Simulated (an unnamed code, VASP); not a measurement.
# The cost of calculations on In2Al4Sb4As2

The system is an interface cell of composition In2Al4Sb4As2.

Cell: 12 atoms, edges of 4.304, 6.087 and 13.037 Å, angles of 90°. Single points with forces, populations and analysis of states, computed with the unnamed code. Settings: a 4×3×1 k mesh; no spin polarisation. Hardware for each run: one NVIDIA GB200 GPU and 8 threads of an Arm Neoverse V2.
- r²SCAN (plane waves to 500 eV with PAW): gap 1.16 eV, largest force 0.077 eV/Å
- HSE06 (plane waves to 420 eV with PAW): gap 1.46 eV, largest force 0.047 eV/Å

The cell is the same as above. Single points with forces and stress, computed with VASP 6.6.1. Settings: no spin polarisation.
- PBEsol (plane waves to 400 eV with PAW (Al, As, In_d, Sb); 6×4×2 mesh; also fields on a grid): 3.1 min with 1 MPI rank on an Intel Xeon (Emerald Rapids); gap 0.65 eV, largest force 0.022 eV/Å
- r²SCAN (plane waves to 440 eV with PAW (Al, As, In_d, Sb); 4×3×1 mesh): 4.2 min with 1 MPI rank on an Intel Xeon (Emerald Rapids); gap 1.16 eV, largest force 0.086 eV/Å
- HSE06 (plane waves to 400 eV with PAW (Al, As, In_d, Sb); 4×3×1 mesh; PRECFOCK = Fast): 24 min with 1 MPI rank on an Intel Xeon; gap 1.47 eV, largest force 0.052 eV/Å

No ratio to PBEsol is drawn for r²SCAN or HSE06, since the runs differ in hardware or settings. The times of r²SCAN and HSE06 include a first step with PBE, which took 69 s and 75 s.

The HSE06 (unnamed code) run was launched with `dft run in.yaml --threads 8 --pin off --max-ram 118750MiB --runs-dir r --events-out ev --progress --plain --backend cuda --devices 0, --max-vram 170GiB`.

Each time is the wall time of a single run on a shared host, where other jobs can slow it. Gaps lie between the cell's highest filled and lowest empty level on the k mesh. The results hold for the settings shown, and need not be converged.
